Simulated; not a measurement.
# YTl: results and run times by method

The system is a crystal of composition YTl. A relaxation of cell and atoms at the r²SCAN level (2 atoms, 6×6×6 k mesh) finished in 12 s, on 1 thread of a virtual AMD Turin (Zen 5). Every run below took under a minute.

Starting cell: 2 atoms, space group Fm-3m, edges of 4.223 Å, angles of 60°, 26.62 Å³ per atom. Relaxations of cell and atoms, run with an electronic-structure code. Settings: a 6×6×6 k mesh; no spin polarisation.
- PBE (plane waves to 420 eV with PAW): 4.2 s on 1 thread of an Arm Neoverse V1; relaxed volume 30.92 Å³/atom, no gap
- r²SCAN (plane waves to 500 eV with PAW): 12 s on 1 thread of a virtual AMD Turin (Zen 5); relaxed volume 30.47 Å³/atom, no gap

No ratio is drawn from the two times, since the runs differ in hardware and settings.

The r²SCAN run was launched with `dft run input.yaml --threads 1 --pin off --max-ram 3072MiB --backend cpu --events-out ev --progress --plain --runs-dir out`.

Times are wall-clock times, each measured once on a shared host, where other jobs can slow it. The program was a development build of December 2026, and later builds may differ in speed. The results hold for the settings shown, and need not be converged.
